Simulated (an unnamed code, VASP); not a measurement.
# What PBEsol and HSE06 cost for BaSrTi2O6

The system is a periodic cell of composition BaSrTi2O6. A run at the HSE06 level (40 atoms, 1×1×1 shifted k mesh) took 15 min in VASP, with 1 MPI rank on an AMD EPYC 9R45 (Zen 5).

Cell: 40 atoms, space group Cm, edges of 7.881 Å, angles of 90°, 12.24 Å³ per atom. Single points with forces and stress, run with VASP 6.6.1. Settings: plane waves to 520 eV with PAW (Ba_sv, O, Sr_sv, Ti_sv); a 1×1×1 shifted k mesh; no spin polarisation; symmetry off.
- PBEsol: 19 min with 1 MPI rank on an Intel Xeon Platinum 8259CL (Cascade Lake); gap 2.66 eV, pressure 1.4 GPa, largest force 0.185 eV/Å
- HSE06 (PRECFOCK = Fast): 15 min with 1 MPI rank on an AMD EPYC 9R45 (Zen 5); gap 4.44 eV, pressure 1.6 GPa, largest force 0.119 eV/Å

No cost ratio is given, since the runs differ in hardware and settings. From PBEsol to HSE06 the gap goes from 2.66 to 4.44 eV. The time of HSE06 includes a first step with PBE, which took 2.5 min.

The cell is the same as above. Single point with forces, populations and analysis of states, computed with the unnamed code. Settings: plane waves to 420 eV with PAW; a 1×1×1 shifted k mesh; no spin polarisation; symmetry off. HSE06 result: gap 4.45 eV, largest force 0.135 eV/Å.

Each step of the HSE06 (VASP) run was launched with `mpirun -np 1 vasp_std > vasp.out`.

Times are wall-clock times, each measured once on a host shared with other jobs, which makes it rough. The unnamed code was a development build of December 2026. Gaps are read on the k mesh, which can miss the band edges. The 1×1×1 mesh is coarse, and a denser one would cost more. Results belong to these settings; their convergence is not shown here.
